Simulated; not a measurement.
# The cost of calculations on Ti8PtN6

The system is a supercell of composition Ti8PtN6. A run at the r²SCAN level (15 atoms, 4×4×4 k mesh) finished in 15 s, on 8 threads of an Arm Neoverse V1.

Cell: 15 atoms, edges of 6.006 Å, angles of 60°, 10.21 Å³ per atom. Single points with forces, computed with an electronic-structure code. Settings: a 4×4×4 k mesh; no spin polarisation. Each one ran with 8 threads of an Arm Neoverse V1.
- LDA (plane waves to 420 eV with PAW (an earlier set)): 7.7 s; no gap, largest force 0.492 eV/Å
- PBEsol (plane waves to 420 eV with PAW (an earlier set)): 7.7 s; no gap, largest force 0.255 eV/Å
- r²SCAN (plane waves to 500 eV with PAW (an earlier set)): 15 s; no gap, largest force 0.089 eV/Å

No ratio to LDA is drawn for r²SCAN, since the runs differ in settings.

The r²SCAN run was launched with `dft run input.yaml --threads 8 --pin off --max-ram 19783MiB --backend cpu --events-out ev --progress --plain --runs-dir out`.

Times are wall-clock times, each measured once on a host shared with other jobs, which makes it rough. The times of the program are those of a development build of December 2026. The results hold for the settings shown, and need not be converged.
